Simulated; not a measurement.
# Cu3Br4 at 2 levels of theory: results, times and hardware

Cu3Br4 has 7 atoms, and is taken here as neutral and with spin multiplicity 2. A run at the B97M-V/def2-SVP level (221 basis functions) needed 3.0 min, on 4 threads of an Arm Neoverse V1, building on an earlier run.

Neighbour distances: Cu–Br 2.34 to 2.48 Å, Cu–Cu 2.47 to 2.53 Å. Single points, computed with an electronic-structure code. Settings: def2-SVP (221 functions); unrestricted; no search from other starts. Hardware for each run: 4 threads of an Arm Neoverse V1.

| Method | Energy (hartree) | Wall time | Notes |
| --- | --- | --- | --- |
| PBE-D4 | −15214.27605 | 27 s |  |
| B97M-V | −15213.70406 | 3.0 min | started from an earlier run |

No cost ratio is given, since the runs differ in settings.

The B97M-V run was launched with `dft run in.yaml --threads 4 --pin off --events-out ev --progress --plain --max-ram 4787MiB`.

Times are wall-clock times, each measured once on a shared host, where other jobs can slow it. The program was a development build of December 2026, and later builds may differ in speed. The results hold for the settings shown, and need not be converged.
